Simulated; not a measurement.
# GdZnGa at 3 levels of theory: results, times and hardware

The system is a crystal of composition GdZnGa. A relaxation of cell and atoms at the r²SCAN level (6 atoms, 9×9×4 k mesh) took 58 s, on 8 threads of an Arm Neoverse V2. Every run below took under a minute.

Starting cell: 6 atoms, space group P6_3/mmc, edges of 4.409, 4.409 and 7.377 Å, angles of 90°, 90° and 120°, 20.70 Å³ per atom. Relaxations of cell and atoms, computed with an electronic-structure code. Further output: populations. Settings: a 9×9×4 k mesh; spin-polarised.

| Method | Basis | Relaxed volume (Å³/atom) | Gap (eV) | Net moment (μB) | Wall time | Hardware | Notes |
| --- | --- | --- | --- | --- | --- | --- | --- |
| PBE | PAW, 420 eV | 20.90 | none | 14.45 | 16 s | 8 threads, Intel Xeon 6975P-C (Granite Rapids) | also fields on a grid |
| PBEsol | PAW, 420 eV | 19.83 | none | 14.44 | 31 s | 8 threads, Arm Neoverse V2 |  |
| r²SCAN | PAW, 500 eV | 20.48 | none | 14.74 | 58 s | 8 threads, Arm Neoverse V2 |  |

No ratio to PBE is drawn for r²SCAN, since the runs differ in hardware and settings.

The r²SCAN run was launched with `dft run input.yaml --threads 8 --pin off --max-ram 14336MiB --backend cpu --events-out ev --progress --plain --runs-dir out`.

Times are wall-clock times, each measured once on a host shared with other jobs, which makes it rough. The times of the program are those of a development build of December 2026. Some runs may not have reached the lowest state. Results belong to these settings; their convergence is not shown here.
